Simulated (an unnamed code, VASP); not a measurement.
# How long does HSE06 take for TiOs?

The system is a crystal of composition TiOs. A run at the HSE06 level (2 atoms, 5×5×5 k mesh) finished in 13 s in the unnamed code, on 2 threads of an Arm Neoverse V1.

Cell: 2 atoms, space group Pm-3m, edges of 3.080 Å, angles of 90°, 14.61 Å³ per atom. Single points with forces and stress, computed with the unnamed code. Settings: no spin polarisation.

| Method | Basis | k mesh | Gap (eV) | Pressure (GPa) | Wall time | Hardware | Notes |
| --- | --- | --- | --- | --- | --- | --- | --- |
| PBE | PAW, 420 eV | 14×14×14 | none | 3.6 | 4.0 s | 1 thread, Arm Neoverse V1 | also populations |
| PBEsol | PAW, 420 eV | 14×14×14 | none | −4.5 | 4.9 s | 1 thread, Arm Neoverse V1 | also populations |
| r²SCAN | PAW, 500 eV | 14×14×14 | none | 0.2 | 9.8 s | 1 thread, Arm Neoverse V1 | also populations |
| HSE06 | PAW, 420 eV | 5×5×5 | 0.49 | −1.6 | 13 s | 2 threads, Arm Neoverse V1 | also DOS and fields on a grid |
| PBE0 | PAW, 420 eV | 5×5×5 | 1.13 | −1.4 | 16 s | 2 threads, Arm Neoverse V1 | also DOS and fields on a grid |

No ratio to PBE is drawn for r²SCAN, HSE06 or PBE0, since the runs differ in hardware or settings.

The starting cell is the same as above. Relaxations of cell and atoms, computed with VASP 6.6.1. Settings: plane waves to 600 eV with PAW (Os, Ti_sv); a 14×14×14 k mesh; no spin polarisation. Each run used 1 MPI rank on an Intel Xeon 6975P-C (Granite Rapids).

| Method | Relaxed volume (Å³/atom) | Gap (eV) |
| --- | --- | --- |
| PBEsol | 14.36 | none |
| r²SCAN | 14.67 | none |

The cell relaxes to 14.67 Å³ per atom with r²SCAN, against 14.36 with PBEsol.

The HSE06 run was launched with `dft run input.yaml --threads 2 --pin off --max-ram 5632MiB --backend cpu --events-out ev --progress --plain --runs-dir out`.

Each time is the wall time of a single run on a host shared with other jobs, which makes it rough. The unnamed code was a development build of December 2026, and later builds may differ in speed. Gaps are read on the k mesh, which can miss the band edges. The results hold for the settings shown, and need not be converged.
